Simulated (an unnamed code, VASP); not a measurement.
# HgZnTe2 at 3 levels of theory: results, times and hardware

The system is a crystal of composition HgZnTe2. A run at the HSE06 level (4 atoms, 4×4×2 k mesh) took 28 s in the unnamed code, on 4 threads of an Arm Neoverse V1.

Cell: 4 atoms, space group P-4m2, edges of 4.471, 4.471 and 6.373 Å, angles of 90°, 31.85 Å³ per atom. Single points with forces and stress, computed with the unnamed code. Settings: no spin polarisation.

| Method | Basis | k mesh | Gap (eV) | Pressure (GPa) | Largest force (eV/Å) | Wall time | Hardware | Notes |
| --- | --- | --- | --- | --- | --- | --- | --- | --- |
| PBE | PAW, 420 eV | 4×4×4 | 0.06 | 1.5 | 0.024 | 2.1 s | 4 threads, Arm Neoverse V1 |  |
| r²SCAN | PAW, 500 eV | 6×6×4 | 0.47 | 0.0 | 0.000 | 18 s | 2 threads, Arm Neoverse V2 | also bands on a path |
| HSE06 | PAW, 420 eV | 4×4×2 | 0.91 | 0.3 | 0.108 | 28 s | 4 threads, Arm Neoverse V1 |  |

No ratio to PBE is drawn for r²SCAN or HSE06, since the runs differ in hardware or settings.

The cell is the same as above. Single points with forces and stress, computed with VASP 6.6.1. Settings: no spin polarisation.

| Method | Basis | k mesh | Gap (eV) | Pressure (GPa) | Largest force (eV/Å) |
| --- | --- | --- | --- | --- | --- |
| PBE | PAW (Hg, Te, Zn), 520 eV | 4×4×4 | 0.06 | 1.6 | 0.028 |
| r²SCAN | PAW (Hg, Te, Zn), 550 eV | 6×6×4 | 0.47 | 0.1 | 0.007 |
| HSE06 | PAW (Hg, Te, Zn), 400 eV | 4×4×4 | 0.81 | 0.1 | 0.098 |

The HSE06 (unnamed code) run was launched with `dft run input.yaml --threads 4 --pin off --max-ram 3686MiB --backend cpu --events-out ev --progress --plain --runs-dir out`.

Times are wall-clock times, each measured once on a host shared with other jobs, which makes it rough. The times of the unnamed code are those of a development build of December 2026. Gaps are read on the k mesh, which can miss the band edges. The results hold for the settings shown, and need not be converged.
